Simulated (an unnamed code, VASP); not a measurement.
# ScHO2: PBEsol and r²SCAN

The system is a crystal of composition ScHO2. A relaxation of cell and atoms at the r²SCAN+rVV10 level (8 atoms, 8×8×8 k mesh) took 36 s in the unnamed code, on 4 threads of an Arm Neoverse V1.

Starting cell: 8 atoms, space group I-42d, edges of 5.497 Å, angles of 136.2°, 136.2° and 63.7°, 9.81 Å³ per atom. Relaxation of cell and atoms, run with the unnamed code. Further output: fields on a grid. Settings: plane waves to 500 eV with PAW; an 8×8×8 k mesh; no spin polarisation. r²SCAN+rVV10 took 36 s on 4 threads of an Arm Neoverse V1. Result: relaxed volume 9.87 Å³/atom, gap 3.70 eV.

Starting cell: 8 atoms, space group I-42d, edges of 5.334 Å, angles of 130.9°, 130.9° and 72°, 10.61 Å³ per atom. Relaxation of cell and atoms, run with VASP 6.6.1. Settings: plane waves to 600 eV with PAW (H, O, Sc_sv); a 6×6×6 k mesh; no spin polarisation; PBEsol with 1 MPI rank on an Intel Xeon. Result: relaxed volume 9.83 Å³/atom, gap 3.31 eV.

The r²SCAN+rVV10 run was launched with `dft run input.yaml --threads 4 --pin off --max-ram 4608MiB --backend cpu --events-out ev --progress --plain --runs-dir out`.

Each time is the wall time of a single run on a shared host, where other jobs can slow it. The times of the unnamed code are those of a development build of December 2026. Gaps are read on the k mesh, which can miss the band edges. Results belong to these settings; their convergence is not shown here.
